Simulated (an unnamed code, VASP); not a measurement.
# What r²SCAN cost for LiTlTe2

The system is a crystal of composition LiTlTe2. A relaxation of cell and atoms at the r²SCAN+rVV10 level (8 atoms, 6×4×4 k mesh) finished in 2.2 min in the unnamed code, on 4 threads of an Arm Neoverse V1.

Starting cell: 8 atoms, space group Pmc2_1, edges of 4.570, 7.768 and 7.492 Å, angles of 90°, 33.25 Å³ per atom. Relaxation of cell and atoms, computed with the unnamed code. Settings: plane waves to 500 eV with PAW; a 6×4×4 k mesh; no spin polarisation. r²SCAN+rVV10 took 2.2 min on 4 threads of an Arm Neoverse V1. Result: relaxed volume 33.59 Å³/atom, gap 0.64 eV.

The cell is the same as at the start above. Single point with forces and stress, run with VASP 6.6.1. Settings: plane waves to 750 eV with PAW (Li_sv, Te, Tl_d); a 6×4×4 k mesh; no spin polarisation; PBEsol. Result: gap 0.38 eV, pressure 0.0 GPa.

The r²SCAN+rVV10 run was launched with `dft run input.yaml --threads 4 --pin off --max-ram 4608MiB --backend cpu --events-out ev --progress --plain --runs-dir out`.

Each time is the wall time of a single run on a shared host, where other jobs can slow it. The unnamed code was a development build of December 2026, and later builds may differ in speed. Gaps are read on the k mesh, which can miss the band edges. Results belong to these settings; their convergence is not shown here.
